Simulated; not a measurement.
What PBE and r²SCAN cost for AgCuSe

The system is a crystal of composition AgCuSe. A relaxation of cell and atoms at the r²SCAN level (6 atoms, 6×6×4 k mesh) needed 9.5 min, on 1 thread of an Intel Xeon Platinum 8488C (Sapphire Rapids).

Starting cell: 6 atoms, space group Pmmn, edges of 4.070, 4.105 and 6.310 Å, angles of 90°, 17.57 Å³ per atom. Relaxation of cell and atoms, computed with an electronic-structure code. Settings: plane waves to 500 eV with PAW; a 6×6×4 k mesh; no spin polarisation. r²SCAN took 9.5 min on 1 thread of an Intel Xeon Platinum 8488C (Sapphire Rapids). Result: relaxed volume 17.57 Å³/atom, no gap.

The cell is the same as at the start above. Single point with forces, stress and populations, run with an electronic-structure code. Settings: plane waves to 420 eV with PAW; a 10×10×6 k mesh; no spin polarisation. PBE took 85 s on 1 thread of an Arm Neoverse V1. Result: no gap, pressure 22.5 GPa, largest force 2.347 eV/Å.

The forces show that the atoms are well away from equilibrium.

The r²SCAN run was launched with:
    dft run input.yaml --threads 1 --pin off --max-ram 2560MiB --backend cpu --events-out ev --progress --plain --runs-dir out

Each time is the wall time of a single run on a host shared with other jobs, which makes it rough. The times of the program are those of a development build of December 2026. The results hold for the settings shown, and need not be converged.
